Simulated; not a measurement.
# Timings for C3H2ClFN2: r²SCAN, CCSD(T) and more

C3H2ClFN2 (SMILES Fc1nc[nH]c1Cl) has 9 atoms, and is taken here as neutral and with spin multiplicity 1. A run at the CCSD(T)/def2-SVP level (112 basis functions) needed 14 s, on 2 threads of an Intel Xeon at 2.7 GHz. Every run below took under a minute.

Neighbour distances include: C–Cl 1.71 Å, C–F 1.32 Å, C–N 1.32 to 1.38 Å, C–C 1.38 Å. Single points, run with an electronic-structure code. Hardware for each run: 2 threads of an Intel Xeon at 2.7 GHz.

| Method | Basis | Energy (hartree) | Correlation energy (hartree) | Wall time | Notes |
| --- | --- | --- | --- | --- | --- |
| MP2 | def2-TZVPP (256 functions) | −784.01523 | −1.30018 | 9.3 s | 11 frozen orbitals |
| CCSD(T) | def2-SVP (112 functions) | −783.26658 | −1.09016 | 14 s | 11 frozen orbitals |

No cost ratio is given, since the runs differ in settings.

Another geometry was used too. Neighbour distances include: C–Cl 1.70 Å, C–F 1.33 Å, C–N 1.30 to 1.37 Å, C–C 1.37 Å. Single point, computed with an electronic-structure code. Settings: def2-SVP (112 functions); no search from other starts. r²SCAN-D4 took 1.8 s on 2 threads of an Intel Xeon at 2.7 GHz. Result: energy −784.47087 hartree.

The CCSD(T)/def2-SVP run was launched with `dft run input.yaml --threads 2 --pin off --max-ram 4350MiB --events-out events.jsonl --progress --plain --runs-dir runs`.

Times are wall-clock times, each measured once on a host shared with other jobs, which makes it rough. The times of the program are those of a development build of December 2026. Unless noted, its times include a search for a lower state from other starts. Results belong to these settings; their convergence is not shown here.
